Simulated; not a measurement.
# LiBeB3H4: results and run times by method

LiBeB3H4 has 9 atoms, and is taken here as neutral and with spin multiplicity 1. A run at the r²SCAN-D4/def2-SVP level (80 basis functions) took 1.2 s, on 2 threads of an Arm Neoverse V2. Every run below took under ten seconds.

Neighbour distances include: B–B 1.49 to 1.76 Å, Be–B 2.05 to 2.16 Å, Li–B 2.07 to 2.40 Å, Li–Be 2.41 Å. Single points, computed with an electronic-structure code. Each run used 2 threads of an Arm Neoverse V2.
- r²SCAN-D4 (def2-SVP, 80 functions; no search from other starts): 1.2 s; energy −98.98782 hartree
- HF (STO-3G, 29 functions): 0.10 s; energy −97.08193 hartree

No ratio is drawn from the two times, since the runs differ in settings.

The r²SCAN-D4/def2-SVP run was launched with `dft run input.yaml --threads 2 --pin off --max-ram 4350MiB --events-out events.jsonl --progress --plain --runs-dir runs`.

Times are wall-clock times, each measured once on a shared host, where other jobs can slow it. The program was a development build of December 2026, and later builds may differ in speed. Unless noted, its times include a search for a lower state from other starts. The results hold for the settings shown, and need not be converged.
